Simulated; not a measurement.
# The cost of calculations on Al32As31O

The system is a supercell of composition Al32As31O with a charge of −1 per cell. A run at the HSE06 level (64 atoms, 1×1×1 shifted k mesh) finished in 37 s, on one NVIDIA GB300 GPU and 8 threads of an Arm Neoverse V2. Every run below took under a minute.

Cell: 64 atoms, edges of 11.348 Å, angles of 90°, 22.83 Å³ per atom. Single point with forces, populations and analysis of states, run with an electronic-structure code. Settings: plane waves to 420 eV with PAW; a 1×1×1 shifted k mesh; no spin polarisation; symmetry off. HSE06 took 37 s on one NVIDIA GB300 GPU and 8 threads of an Arm Neoverse V2. Result: gap 1.01 eV, largest force 0.131 eV/Å.

Starting cell: 64 atoms, edges of 11.348 Å, angles of 90°, 22.83 Å³ per atom. Its atoms' positions may differ from those above. Relaxation of the atoms, run with an electronic-structure code. Further output: populations. Settings: plane waves to 420 eV with PAW; a 1×1×1 shifted k mesh; no spin polarisation; symmetry off. PBEsol took 8.8 s on one NVIDIA GB300 GPU and 8 threads of an Arm Neoverse V2. Result: gap 0.68 eV.

The HSE06 run was launched with `dft run in.yaml --threads 8 --pin off --max-ram 118750MiB --runs-dir r --events-out ev --progress --plain --backend cuda --devices 0,`.

Times are wall-clock times, each measured once on a host shared with other jobs, which makes it rough. Other jobs may have used the GPU too. The program was a development build of December 2026, and later builds may differ in speed. Gaps lie between the cell's highest filled and lowest empty level on the k mesh. Results belong to these settings; their convergence is not shown here.
